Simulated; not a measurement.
# Mg3Au: results and run times by method

The system is a crystal of composition Mg3Au. A run at the r²SCAN level (8 atoms, 6×6×6 k mesh) finished in 54 s, on 1 thread of an AMD EPYC 7R43 (Zen 3). Every run below took under five minutes.

Starting cell: 8 atoms, space group Pmmn, edges of 4.883, 5.965 and 5.306 Å, angles of 90°, 19.32 Å³ per atom. Relaxation of cell and atoms, run with an electronic-structure code. Further output: fields on a grid. Settings: plane waves to 420 eV with PAW; a 6×6×6 k mesh; no spin polarisation. PBE took 1.8 min on 1 thread of an AMD EPYC 7R43 (Zen 3). Result: relaxed volume 19.37 Å³/atom, no gap.

Another cell: 8 atoms, space group Pmmn, edges of 4.824, 6.066 and 5.296 Å, angles of 90°, 19.37 Å³ per atom. Single point with forces and stress, computed with an electronic-structure code. Settings: plane waves to 500 eV with PAW; a 6×6×6 k mesh; no spin polarisation. r²SCAN took 54 s on 1 thread of an AMD EPYC 7R43 (Zen 3). Result: no gap, pressure −1.7 GPa, largest force 0.052 eV/Å.

The r²SCAN run was launched with `dft run input.yaml --threads 1 --pin off --max-ram 2560MiB --backend cpu --events-out ev --progress --plain --runs-dir out`.

Each time is the wall time of a single run on a shared host, where other jobs can slow it. The times of the program are those of a development build of December 2026. Results belong to these settings; their convergence is not shown here.
